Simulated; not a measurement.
# CH3InSn: results and run times by method

CH3InSn (SMILES [CH2]=[Sn-][InH+]) has 6 atoms, and is taken here as neutral and with spin multiplicity 1. A run at the r²SCAN-D4/def2-SVP level (81 basis functions) took 6.6 s, on 1 thread of an AMD EPYC (Zen 3). Every run below took under ten seconds.

Neighbour distances: In–Sn 2.91 Å, Sn–C 2.02 Å, In–H 1.94 Å, C–H 1.08 to 1.09 Å. Single points, run with an electronic-structure code. Hardware for each run: 1 thread of an AMD EPYC (Zen 3).

| Method | Basis | Energy (hartree) | HOMO–LUMO gap (eV) | Wall time | Notes |
| --- | --- | --- | --- | --- | --- |
| r²SCAN-D4 | def2-SVP (81 functions) | −444.36270 | 2.03 | 6.6 s | no search from other starts; core potential |
| HF | STO-3G (62 functions) | −11685.14628 | – | 5.1 s |  |

No cost ratio is given, since the runs differ in settings.

The r²SCAN-D4/def2-SVP run was launched with `dft run input.yaml --threads 1 --pin off --max-ram 2610MiB --events-out events.jsonl --progress --plain --runs-dir runs`.

Each time is the wall time of a single run on a host shared with other jobs, which makes it rough. The program was a development build of December 2026, and later builds may differ in speed. Unless noted, its times include a search for a lower state from other starts. Results belong to these settings; their convergence is not shown here.
